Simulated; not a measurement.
# The cost of calculations on CH2F3Si

CH2F3Si has 7 atoms, and is taken here with a charge of +1 and with spin multiplicity 1. A run at the r²SCAN-D4/def2-SVP level (84 basis functions) needed 1.8 s, on 1 thread of an Intel Xeon Platinum 8259CL (Cascade Lake). Every run below took under ten seconds.

Neighbour distances: Si–C 2.02 Å, C–F 1.35 Å, F–H 0.95 Å, C–H 1.10 Å. No bond of normal length joins CHF2Si and HF, which come within 2.21 Å. Single points, run with an electronic-structure code. Hardware for each run: 1 thread of an Intel Xeon Platinum 8259CL (Cascade Lake).
- r²SCAN-D4 (def2-SVP, 84 functions; no search from other starts): 1.8 s; energy −627.41231 hartree, HOMO–LUMO gap 1.90 eV
- HF (STO-3G, 31 functions): 0.26 s; energy −618.00923 hartree

No ratio is drawn from the two times, since the runs differ in settings.

The r²SCAN-D4/def2-SVP run was launched with `dft run input.yaml --threads 1 --pin off --max-ram 2610MiB --events-out events.jsonl --progress --plain --runs-dir runs`.

Each time is the wall time of a single run on a host shared with other jobs, which makes it rough. The times of the program are those of a development build of December 2026. Unless noted, its times include a search for a lower state from other starts. Results belong to these settings; their convergence is not shown here.
